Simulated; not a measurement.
# K2ZnC4N4: results and run times by method

The system is a periodic cell of composition K2ZnC4N4. A run at the r²SCAN level (22 atoms, 4×4×4 k mesh) took 21 s, on 4 threads of an Intel Xeon at 2.7 GHz. Every run below took under five minutes.

Cell: 22 atoms, space group Fd-3m, edges of 8.867 Å, angles of 60°, 22.41 Å³ per atom. Single points with forces, stress and field gradients, run with an electronic-structure code. Settings: a 4×4×4 k mesh; no spin polarisation. Each one ran with 4 threads of an Intel Xeon at 2.7 GHz.

| Method | Basis | Gap (eV) | Pressure (GPa) | Largest force (eV/Å) | Wall time | Notes |
| --- | --- | --- | --- | --- | --- | --- |
| LDA | PAW, 420 eV | 5.96 | −2.4 | 0.568 | 15 s | also populations and fields on a grid |
| PBEsol | PAW with unfrozen cores, 700 eV | 6.02 | −0.3 | 0.004 | 99 s |  |
| r²SCAN | PAW, 500 eV | 6.50 | −0.7 | 0.950 | 21 s | also populations and fields on a grid |

No ratio to LDA is drawn for r²SCAN, since the runs differ in settings.

The r²SCAN run was launched with `dft run input.yaml --threads 4 --pin off --max-ram 10240MiB --backend cpu --events-out ev --progress --plain --runs-dir out`.

Each time is the wall time of a single run on a shared host, where other jobs can slow it. The program was a development build of December 2026, and later builds may differ in speed. Gaps are read on the k mesh, which can miss the band edges. Results belong to these settings; their convergence is not shown here.
